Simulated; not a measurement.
# Timings for C3H3BClFO2: BLYP, CCSD(T) and more

C3H3BClFO2 (SMILES F[B-]1(Cl)OC=CC=[O+]1) has 11 atoms, and is taken here as neutral and with spin multiplicity 1. A run at the CCSD(T)/def2-SVP level (131 basis functions) finished in 27 s, on 4 threads of an Arm Neoverse V2. Every run below took under a minute.

Neighbour distances include: B–Cl 1.83 Å, B–F 1.34 Å, C–O 1.27 Å, B–O 1.51 Å. Single points, run with an electronic-structure code. Each one ran with 4 threads of an Arm Neoverse V2.

| Method | Basis | Energy (hartree) | Correlation energy (hartree) | HOMO–LUMO gap (eV) | Dipole (D) | Wall time | Notes |
| --- | --- | --- | --- | --- | --- | --- | --- |
| BLYP-D4 | def2-TZVPP (301 functions) | −851.72819 | – | 3.04 | – | 3.5 s |  |
| revPBE-D4 | def2-TZVPP (301 functions) | −851.61505 | – | 3.10 | – | 3.7 s |  |
| B97M-V | def2-TZVPP (301 functions) | −851.61203 | – | 3.64 | – | 18 s |  |
| r²SCAN-D4 | def2-TZVPP (301 functions) | −851.57271 | – | 3.48 | 6.23 | 9.5 s | also forces |
| CAM-B3LYP-D4 | def2-TZVPP (301 functions) | −851.66779 | – | 7.69 | – | 7.5 s |  |
| HSE06-D4 | def2-TZVPP (301 functions) | −851.19544 | – | 4.47 | – | 6.5 s |  |
| PBE0-D4 | def2-TZVPP (301 functions) | −851.22203 | – | 5.25 | – | 6.0 s |  |
| PBE-QIDH | def2-TZVPP (301 functions) | −851.07249 | – | – | – | 13 s | 12 frozen orbitals |
| MP2 | def2-TZVPP (301 functions) | −850.48181 | −1.45568 | – | – | 8.0 s | 12 frozen orbitals |
| RPA@PBE | def2-TZVPP (301 functions) | −851.19280 | −2.26457 | – | – | 12 s | 12 frozen orbitals |
| CCSD(T) | def2-SVP (131 functions) | −849.62201 | −1.21440 | – | – | 27 s | 12 frozen orbitals |

At the same numerical settings on the same kind of machine, PBE-QIDH/def2-TZVPP took about 3.6 times as long as BLYP-D4/def2-TZVPP, MP2/def2-TZVPP about 2.3 times and RPA@PBE/def2-TZVPP about 3.4 times. No ratio to BLYP-D4/def2-TZVPP is drawn for r²SCAN-D4/def2-TZVPP or CCSD(T)/def2-SVP, since the runs differ in settings.

The CCSD(T)/def2-SVP run was launched with `dft run in.yaml --threads 4 --pin off --events-out ev --progress --plain --max-ram 11315MiB`.

Times are wall-clock times, each measured once on a host shared with other jobs, which makes it rough. The times of the program are those of a development build of December 2026. Unless noted, its times include a search for a lower state from other starts. The results hold for the settings shown, and need not be converged.
